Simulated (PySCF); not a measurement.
# What BLYP and CAM-B3LYP cost for C3H3CeO6

C3H3CeO6 has 13 atoms, and is taken here as neutral and with spin multiplicity 1. A run at the CAM-B3LYP level (174 basis functions) needed 16 s in PySCF, on 4 threads of an Arm Neoverse V1, building on an earlier run. Every run below took under a minute.

Neighbour distances: Ce–O 2.45 Å, Ce–C 2.80 Å, C–O 1.26 Å, C–H 1.11 Å. Single points with forces, run with PySCF 2.14.0. Settings: Ce lcecp-1-SVP with ECP47, O def2-SVP, C def2-SVP, H def2-SVP (174 functions); density fitting; one f electron in the core, outside the multiplicity; started from an earlier run. Each one ran with 4 threads of an Arm Neoverse V1.

| Method | Energy (hartree) | HOMO–LUMO gap (eV) | Wall time |
| --- | --- | --- | --- |
| BLYP | −599.45073 | 5.22 | 11 s |
| M06-L | −599.51369 | 5.94 | 18 s |
| CAM-B3LYP | −599.33989 | 10.30 | 16 s |
| TPSSh | −599.58146 | 6.60 | 18 s |

No ratio to BLYP is drawn for M06-L, CAM-B3LYP or TPSSh, because of a start from an earlier run.

The CAM-B3LYP run was launched with `OMP_NUM_THREADS=4 python run.py`.

Each time is the wall time of a single run on a host shared with other jobs, which makes it rough. Results belong to these settings; their convergence is not shown here.
